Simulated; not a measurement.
# Timings for C2H6FNSn: PBE, CCSD(T) and more

C2H6FNSn (SMILES C=[C](N)[SnH2][F]) has 11 atoms, and is taken here as neutral and with spin multiplicity 1. A run at the CCSD(T)/def2-TZVPP level (258 basis functions) needed 2.8 min, on 4 threads of an Intel Xeon Platinum 8488C (Sapphire Rapids). Every run below took under five minutes.

Neighbour distances include: Sn–F 1.94 Å, Sn–C 2.12 Å, C–N 1.38 Å, C–C 1.34 Å. Single points, run with an electronic-structure code. Settings: core potential. Each one ran with 4 threads of an Intel Xeon Platinum 8488C (Sapphire Rapids).

| Method | Basis | Energy (hartree) | Correlation energy (hartree) | HOMO–LUMO gap (eV) | Dipole (D) | Wall time | Notes |
| --- | --- | --- | --- | --- | --- | --- | --- |
| PBE-D4 | def2-TZVPP (258 functions) | −448.54560 | – | 3.77 | 1.60 | 1.9 s | also forces |
| r²SCAN-D4 | def2-TZVPP (258 functions) | −448.77258 | – | 4.28 | 1.66 | 3.0 s | also forces |
| PBE0-D4 | def2-TZVPP (258 functions) | −448.56408 | – | 5.69 | – | 2.1 s |  |
| ωB97M-V | def2-TZVPP (258 functions) | −448.67270 | – | 9.46 | 1.71 | 7.5 s | also forces |
| ωB97X-V | def2-TZVPP (258 functions) | −448.71688 | – | 9.85 | – | 5.5 s |  |
| B2PLYP | def2-TZVPP (258 functions) | −448.43008 | – | – | – | 4.7 s | 8 frozen orbitals |
| MP2 | def2-QZVPP (490 functions) | −447.96127 | −1.39284 | – | – | 18 s | 8 frozen orbitals |
| CCSD(T) | def2-TZVPP (258 functions) | −447.73786 | −1.18300 | – | – | 2.8 min | 8 frozen orbitals |

At the same numerical settings on the same kind of machine, r²SCAN-D4/def2-TZVPP took about 1.6 times as long as PBE-D4/def2-TZVPP, and ωB97M-V/def2-TZVPP about 4.1 times. No ratio to PBE-D4/def2-TZVPP is drawn for the other higher levels, since the runs differ in settings.

The CCSD(T)/def2-TZVPP run was launched with `dft run in.yaml --threads 4 --pin off --events-out ev --progress --plain --max-ram 10444MiB`.

Times are wall-clock times, each measured once on a shared host, where other jobs can slow it. The times of the program are those of a development build of December 2026. Unless noted, its times include a search for a lower state from other starts. The results hold for the settings shown, and need not be converged.
